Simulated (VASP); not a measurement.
# What PBE and r²SCAN cost for Zn2Cl

The system is a crystal of composition Zn2Cl. A run at the r²SCAN level (3 atoms, 12×12×12 k mesh) needed 36 min in VASP, with 1 MPI rank on an AMD EPYC (Zen 5).

Cell: 3 atoms, space group R3m, edges of 5.928 Å, angles of 36.1°, 21.56 Å³ per atom. Single points with forces and stress, computed with VASP 6.6.1. Settings: a 12×12×12 k mesh; no spin polarisation.

| Method | Basis | Gap (eV) | Pressure (GPa) | Largest force (eV/Å) | Wall time | Hardware | Notes |
| --- | --- | --- | --- | --- | --- | --- | --- |
| PBE | PAW (Cl, Zn), 500 eV | none | 0.1 | 0.013 | 8.8 min | 1 MPI rank, Intel Xeon |  |
| r²SCAN | PAW (Cl, Zn), 550 eV | none | −2.1 | 0.125 | 36 min | 1 MPI rank, AMD EPYC (Zen 5) | also fields on a grid |

No cost ratio is given, since the runs differ in hardware and settings. The time of r²SCAN includes a first step with PBE, which took 8.0 min.

Each step of the r²SCAN run was launched with `mpirun -np 1 vasp_std > vasp.out`.

Each time is the wall time of a single run on a shared host, where other jobs can slow it. The results hold for the settings shown, and need not be converged.
